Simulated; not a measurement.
# What HF and r²SCAN cost for Si2H3F2

Si2H3F2 (SMILES F[SiH+][SiH2]F) has 7 atoms, and is taken here with a charge of +1 and with spin multiplicity 1. A run at the r²SCAN-D4/def2-SVP level (79 basis functions) needed 4.2 s, on 1 thread of an AMD EPYC (Zen 3). Every run below took under ten seconds.

Neighbour distances: Si–Si 2.39 Å, Si–F 1.58 to 1.59 Å, Si–H 1.46 Å. Single points, run with an electronic-structure code. Each one ran with 1 thread of an AMD EPYC (Zen 3).

| Method | Basis | Energy (hartree) | HOMO–LUMO gap (eV) | Wall time | Notes |
| --- | --- | --- | --- | --- | --- |
| r²SCAN-D4 | def2-SVP (79 functions) | −779.74807 | 3.97 | 4.2 s | no search from other starts |
| HF | STO-3G (31 functions) | −768.84884 | – | 0.35 s |  |

No cost ratio is given, since the runs differ in settings.

The r²SCAN-D4/def2-SVP run was launched with `dft run input.yaml --threads 1 --pin off --max-ram 2610MiB --events-out events.jsonl --progress --plain --runs-dir runs`.

Each time is the wall time of a single run on a shared host, where other jobs can slow it. The times of the program are those of a development build of December 2026. Unless noted, its times include a search for a lower state from other starts. Results belong to these settings; their convergence is not shown here.
